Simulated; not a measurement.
# CH4CaGeSi: results and run times by method

CH4CaGeSi has 8 atoms, and is taken here as neutral and with spin multiplicity 1. A run at the CCSD(T)/def2-SVP level (108 basis functions) finished in 14 s, on 2 threads of an Arm Neoverse V1. Every run below took under a minute.

Neighbour distances include: Ca–Ge 2.89 Å, Ge–Si 2.88 Å, Ge–C 2.09 Å, Ca–Si 2.86 Å. Single points, computed with an electronic-structure code. Each run used 2 threads of an Arm Neoverse V1.
- MP2 (def2-TZVPP, 213 functions; 20 frozen orbitals): 8.7 s; energy −3081.96475 hartree, correlation energy −0.76572 hartree
- CCSD(T) (def2-SVP, 108 functions; 20 frozen orbitals): 14 s; energy −3081.36410 hartree, correlation energy −0.66083 hartree

No ratio is drawn from the two times, since the runs differ in settings.

The CCSD(T)/def2-SVP run was launched with `dft run input.yaml --threads 2 --pin off --max-ram 4350MiB --events-out events.jsonl --progress --plain --runs-dir runs`.

Each time is the wall time of a single run on a shared host, where other jobs can slow it. The times of the program are those of a development build of December 2026. Unless noted, its times include a search for a lower state from other starts. Results belong to these settings; their convergence is not shown here.
